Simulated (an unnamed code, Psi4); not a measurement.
# What PBE and CCSD(T) cost for CH5Sb

CH5Sb has 7 atoms, and is taken here with a charge of +1 and with spin multiplicity 2. A run at the CCSD(T)/def2-TZVPP level (151 basis functions) finished in 54 s in the unnamed code, on 4 threads of an Arm Neoverse V1, building on an earlier run.

Neighbour distances: C–Sb 2.16 Å, Sb–H 1.71 Å, C–H 1.09 Å. Single points, run with the unnamed code. Settings: unrestricted; core potential. Each one ran with 4 threads of an Arm Neoverse V1.

| Method | Basis | Energy (hartree) | Correlation energy (hartree) | Wall time | Notes |
| --- | --- | --- | --- | --- | --- |
| PBE-D4 | def2-TZVP (111 functions) | −280.95794 | – | 1.0 s | no search from other starts; started from an earlier run |
| r²SCAN-D4 | def2-TZVP (111 functions) | −281.08942 | – | 2.1 s | no search from other starts; started from an earlier run |
| PBE0-D4 | def2-TZVP (111 functions) | −280.97768 | – | 1.2 s |  |
| CCSD(T) | def2-TZVPP (151 functions) | −280.27425 | −0.54672 | 54 s | 5 frozen orbitals; no search from other starts; started from an earlier run |

No ratio to PBE-D4/def2-TZVP is drawn for r²SCAN-D4/def2-TZVP, PBE0-D4/def2-TZVP or CCSD(T)/def2-TZVPP, because of different settings or a start from an earlier run.

Neighbour distances: C–Sb 2.16 Å, Sb–H 1.71 Å, C–H 1.09 Å. Single points, computed with Psi4 1.11. Settings: def2-SVPD (92 functions); unrestricted; core potential.

| Method | Energy (hartree) | Correlation energy (hartree) | Notes |
| --- | --- | --- | --- |
| HF | −279.67199 | – | also forces |
| MP2 | −279.93871 | −0.26672 | 5 frozen orbitals |
| CCSD | −279.97734 | −0.30535 | 5 frozen orbitals |

No ratio to HF is drawn for MP2 or CCSD, since the runs differ in hardware or settings. MP2 gives 87 % of the correlation energy of CCSD.

The CCSD(T)/def2-TZVPP run was launched with `dft run in.yaml --threads 4 --pin off --events-out ev --progress --plain --max-ram 3916MiB`.

Each time is the wall time of a single run on a host shared with other jobs, which makes it rough. The times of the unnamed code are those of a development build of December 2026. Unless noted, its times include a search for a lower state from other starts. The results hold for the settings shown, and need not be converged.
